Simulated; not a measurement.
# What LDA and CCSD(T) cost for C2H3ClFN

C2H3ClFN (SMILES FCN=CCl) has 8 atoms, and is taken here as neutral and with spin multiplicity 1. A run at the CCSD(T)/def2-TZVPP level (208 basis functions) took 2.0 min, on 2 threads of an Arm Neoverse V1. Every run below took under five minutes.

Neighbour distances: C–Cl 1.72 Å, C–F 1.38 Å, C–N 1.25 to 1.41 Å, C–H 1.09 Å. Single points, run with an electronic-structure code. Hardware for each run: 2 threads of an Arm Neoverse V1.

| Method | Basis | Energy (hartree) | Correlation energy (hartree) | HOMO–LUMO gap (eV) | Dipole (D) | Wall time | Notes |
| --- | --- | --- | --- | --- | --- | --- | --- |
| LDA | def2-TZVPP (208 functions) | −689.62282 | – | 5.15 | – | 1.5 s |  |
| BLYP-D4 | def2-TZVPP (208 functions) | −692.85711 | – | 5.26 | – | 2.4 s |  |
| B97M-V | def2-TZVPP (208 functions) | −692.73388 | – | 5.95 | – | 12 s |  |
| r²SCAN-D4 | def2-TZVPP (208 functions) | −692.75254 | – | 5.77 | 1.03 | 6.0 s | also forces |
| BHLYP-D4 | def2-TZVPP (208 functions) | −692.78463 | – | 10.02 | – | 3.6 s |  |
| HSE06-D4 | def2-TZVPP (208 functions) | −692.48200 | – | 6.89 | – | 3.7 s |  |
| PBE0-D4 | def2-TZVPP (208 functions) | −692.50095 | – | 7.67 | – | 3.2 s |  |
| B2PLYP | def2-TZVPP (208 functions) | −692.60512 | – | – | – | 6.5 s | 9 frozen orbitals |
| MP2 | def2-QZVPP (388 functions) | −692.01347 | −1.03867 | – | – | 23 s | 9 frozen orbitals |
| RPA@PBE | def2-TZVPP (208 functions) | −692.40501 | −1.51349 | – | – | 6.5 s | 9 frozen orbitals |
| CCSD(T) | def2-TZVPP (208 functions) | −691.98427 | −1.03241 | – | – | 2.0 min | 9 frozen orbitals |

On like hardware and at like settings, B2PLYP/def2-TZVPP took about 4.3 times as long as LDA/def2-TZVPP, RPA@PBE/def2-TZVPP about 4.3 times and CCSD(T)/def2-TZVPP about 80 times. No ratio to LDA/def2-TZVPP is drawn for r²SCAN-D4/def2-TZVPP or MP2/def2-QZVPP, since the runs differ in settings.

The CCSD(T)/def2-TZVPP run was launched with `dft run in.yaml --threads 2 --pin off --events-out ev --progress --plain --max-ram 4352MiB`.

Each time is the wall time of a single run on a shared host, where other jobs can slow it. The program was a development build of December 2026, and later builds may differ in speed. Unless noted, its times include a search for a lower state from other starts. Results belong to these settings; their convergence is not shown here.
